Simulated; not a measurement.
# What PBE and r²SCAN cost for YbCuSi

The system is a crystal of composition YbCuSi. A relaxation of cell and atoms at the r²SCAN level (6 atoms, 6×6×2 k mesh) finished in 32 s, on 8 threads of an Intel Xeon Platinum 8259CL (Cascade Lake). Every run below took under a minute.

Starting cell: 6 atoms, space group P6_3/mmc, edges of 3.635, 3.635 and 9.322 Å, angles of 90°, 90° and 120°, 17.78 Å³ per atom. Relaxations of cell and atoms, run with an electronic-structure code. Settings: a 6×6×2 k mesh; no spin polarisation.
- PBE (plane waves to 420 eV with PAW): 12 s on 8 threads of an Arm Neoverse V1; relaxed volume 18.87 Å³/atom, no gap
- PBEsol (plane waves to 420 eV with PAW): 9.6 s on 8 threads of an Arm Neoverse V1; relaxed volume 17.98 Å³/atom, no gap
- r²SCAN (plane waves to 500 eV with PAW): 32 s on 8 threads of an Intel Xeon Platinum 8259CL (Cascade Lake); relaxed volume 18.55 Å³/atom, no gap

No ratio to PBE is drawn for r²SCAN, since the runs differ in hardware and settings.

The r²SCAN run was launched with `dft run input.yaml --threads 8 --pin off --max-ram 14336MiB --backend cpu --events-out ev --progress --plain --runs-dir out`.

Each time is the wall time of a single run on a host shared with other jobs, which makes it rough. The times of the program are those of a development build of December 2026. Results belong to these settings; their convergence is not shown here.
